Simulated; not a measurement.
# How long does HSE06 take for FeC63?

The system is a supercell of composition FeC63. A run at the HSE06 level (64 atoms, 1×1×1 shifted k mesh) needed 47 s, on 7 threads of an Arm Neoverse V2. Every run below took under a minute.

Cell: 64 atoms, edges of 7.108 Å, angles of 90°, 5.61 Å³ per atom. Single points with forces, populations and analysis of states, run with an electronic-structure code. Settings: a 1×1×1 shifted k mesh; no spin polarisation; symmetry off. Each run used 7 threads of an Arm Neoverse V2.
- r²SCAN (plane waves to 500 eV with PAW): 11 s; gap 2.92 eV, largest force 0.141 eV/Å
- HSE06 (plane waves to 420 eV with PAW): 47 s; largest force 0.127 eV/Å

No cost ratio is given, since the runs differ in settings. At one k point in this cell, the results of HSE06 may be off.

The HSE06 run was launched with `dft run in.yaml --threads 7 --pin off --max-ram 13300MiB --runs-dir r --events-out ev --progress --plain`.

Each time is the wall time of a single run on a host shared with other jobs, which makes it rough. The times of the program are those of a development build of December 2026. Gaps lie between the cell's highest filled and lowest empty level on the k mesh. The 1×1×1 mesh is coarse, and a denser one would cost more. Results belong to these settings; their convergence is not shown here.
